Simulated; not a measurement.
Pb31CSe32: results and run times by method

The system is a supercell of composition Pb31CSe32. A run at the HSE06 level (64 atoms, 1×1×1 shifted k mesh) finished in 56 s, on one NVIDIA GB200 GPU and 8 threads of an Arm Neoverse V2. Every run below took under a minute.

Cell: 64 atoms, edges of 12.200 Å, angles of 90°, 28.37 Å³ per atom. Single points with forces, populations and analysis of states, computed with an electronic-structure code. Settings: a 1×1×1 shifted k mesh; no spin polarisation; symmetry off. Hardware for each run: one NVIDIA GB200 GPU and 8 threads of an Arm Neoverse V2.

Method  Basis        Gap (eV)  Largest force (eV/Å)  Wall time
r²SCAN  PAW, 500 eV  1.01      0.169                 5.6 s
HSE06   PAW, 420 eV  1.38      0.140                 56 s

No cost ratio is given, since the runs differ in settings.

The HSE06 run was launched with:
    dft run in.yaml --threads 8 --pin off --max-ram 118750MiB --runs-dir r --events-out ev --progress --plain --backend cuda --devices 0, --max-vram 170GiB

Times are wall-clock times, each measured once on a host shared with other jobs, which makes it rough. Other jobs may have used the GPU too. The program was a development build of December 2026, and later builds may differ in speed. Gaps lie between the cell's highest filled and lowest empty level on the k mesh. Results belong to these settings; their convergence is not shown here.
